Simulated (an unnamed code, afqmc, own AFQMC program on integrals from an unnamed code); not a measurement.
# How long does AFQMC/HF take for CuCl?

CuCl has 2 atoms, and is taken here as neutral and with spin multiplicity 5, which need not be its ground state. A run at the AFQMC/HF/def2-TZVP level (82 basis functions) needed 75 s in afqmc, on one NVIDIA H100 GPU and 2 threads of an AMD EPYC 7R13 (Zen 3), building on an earlier run.

Neighbour distances: Cu–Cl 2.14 Å. Single points, computed with the unnamed code.

| Method | Basis | Energy (hartree) | Correlation energy (hartree) | Notes |
| --- | --- | --- | --- | --- |
| LDA | def2-SVP (49 functions) | −2095.70689 | – | unrestricted |
| PBE | def2-SVP (49 functions) | −2099.54767 | – | unrestricted |
| r²SCAN | def2-SVP (49 functions) | −2099.95707 | – | unrestricted |
| HF | def2-SVP (49 functions) | −2097.83446 | – | unrestricted |
| B3LYP | def2-SVP (49 functions) | −2100.04559 | – | unrestricted |
| PBE0 | def2-SVP (49 functions) | −2099.59894 | – | unrestricted |
| ωB97M-V | def2-SVP (49 functions) | −2099.86889 | – | unrestricted |
| B2PLYP | def2-SVP (49 functions) | −2099.50162 | – | 14 frozen orbitals; unrestricted |
| RPA@PBE | def2-SVP (49 functions) | −2098.31018 | −0.62266 | 14 frozen orbitals; unrestricted |
| MRCISD+Q(12,11) | def2-SVP (49 functions) | −2098.16003 | – | frozen core; restricted open-shell |
| CCSD(T) | def2-SVP (49 functions) | −2098.16582 | −0.33136 | 14 frozen orbitals; unrestricted |
| CCSD(T) | def2-QZVPP (170 functions) | −2098.93072 | −0.59664 | 14 frozen orbitals; unrestricted |
| CCSDT(Q) | def2-SVP (49 functions) | −2098.16726 | −0.33279 | 14 frozen orbitals; unrestricted |

No ratio to PBE/def2-SVP is drawn for the higher levels, because of different hardware or settings or searches for a lower state. CCSDT(Q)/def2-SVP lies 1.44 millihartree below CCSD(T)/def2-SVP.

The geometry is the same as above. Single point, computed with afqmc (an in-house AFQMC program). Settings: def2-TZVP (82 functions); unrestricted; 18 correlated electrons; integrals made beforehand. AFQMC/HF (phaseless, with the HF trial state; statistical error 1.20 millihartree) took 75 s on one NVIDIA H100 GPU and 2 threads of an AMD EPYC 7R13 (Zen 3). Result: energy −2098.71051 hartree.

The AFQMC/HF/def2-TZVP run was launched with `afqmc ham --method phaseless --trial hf --walkers 4000 --populations 20 --least-time 40 --time-step 0.005 --steps-per-block 20 --equilibration-blocks 160 --max-blocks 4000 --target-error 0.0013 --factor-cut 1e-05 --start spin_pure --seed 4145 --taylor-order 6`.

Each time is the wall time of a single run on a shared host, where other jobs can slow it. Other jobs may have used the GPU too. Results belong to these settings; their convergence is not shown here.
